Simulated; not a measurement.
# C6H14O at 2 levels of theory: results, times and hardware

C6H14O (SMILES CCC(C)(O)CC) has 21 atoms, and is taken here as neutral and with spin multiplicity 3, which need not be its ground state. A run at the r²SCAN-D4/def2-SVP level (168 basis functions) finished in 5.4 s, on 4 threads of an Intel Xeon Platinum 8259CL (Cascade Lake). Every run below took under a minute.

Neighbour distances: C–O 1.42 Å, C–C 1.52 to 1.54 Å, O–H 0.96 Å, C–H 1.09 Å. Single point, computed with an electronic-structure code. Settings: def2-SVP (168 functions); unrestricted; no search from other starts. r²SCAN-D4 took 5.4 s on 4 threads of an Intel Xeon Platinum 8259CL (Cascade Lake). Result: energy −311.61954 hartree.

Another geometry was used too. Neighbour distances: C–O 1.43 Å, C–C 1.52 to 1.53 Å, O–H 0.96 Å, C–H 1.09 to 1.10 Å. Single point with forces, run with an electronic-structure code. Settings: aug-cc-pVTZ (644 functions); unrestricted. PBEsol-D4 took 23 s on one NVIDIA H100 GPU and 2 threads of an AMD EPYC 7R13 (Zen 3). Result: energy −310.47643 hartree, dipole 5.85 D.

The r²SCAN-D4/def2-SVP run was launched with `dft run input.yaml --threads 4 --pin off --max-ram 8700MiB --events-out events.jsonl --progress --plain --runs-dir runs`.

Each time is the wall time of a single run on a host shared with other jobs, which makes it rough. Other jobs may have used the GPU too. The times of the program are those of a development build of December 2026. Unless noted, its times include a search for a lower state from other starts. Results belong to these settings; their convergence is not shown here.
